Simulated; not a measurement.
# How long does HSE06 take for Ti7SnO15?

The system is a supercell of composition Ti7SnO15 with a charge of +2 per cell. A run at the HSE06 level (23 atoms, 1×1×1 shifted k mesh) took 16 s, on 8 threads of an Intel Xeon Platinum 8259CL (Cascade Lake). Every run below took under a minute.

Cell: 23 atoms, edges of 6.567, 6.567 and 5.927 Å, angles of 90°, 11.11 Å³ per atom. Single points with forces, computed with an electronic-structure code. Settings: no spin polarisation. Hardware for each run: 8 threads of an Intel Xeon Platinum 8259CL (Cascade Lake).
- PBE (plane waves to 420 eV with PAW (an earlier set); 2×2×2 shifted mesh): 3.9 s; gap 1.96 eV, largest force 0.147 eV/Å
- r²SCAN (plane waves to 500 eV with PAW (an earlier set); 1×1×1 shifted mesh): 3.4 s; gap 2.58 eV, largest force 0.337 eV/Å
- HSE06 (plane waves to 420 eV with PAW (an earlier set); 1×1×1 shifted mesh): 16 s; gap 3.66 eV, largest force 0.614 eV/Å

No ratio to PBE is drawn for r²SCAN or HSE06, since the runs differ in settings.

The HSE06 run was launched with `dft run input.yaml --threads 8 --pin off --max-ram 19783MiB --backend cpu --events-out ev --progress --plain --runs-dir out`.

Times are wall-clock times, each measured once on a shared host, where other jobs can slow it. The times of the program are those of a development build of December 2026. Gaps lie between the cell's highest filled and lowest empty level on the k mesh. The 1×1×1 mesh is coarse, and a denser one would cost more. Results belong to these settings; their convergence is not shown here.
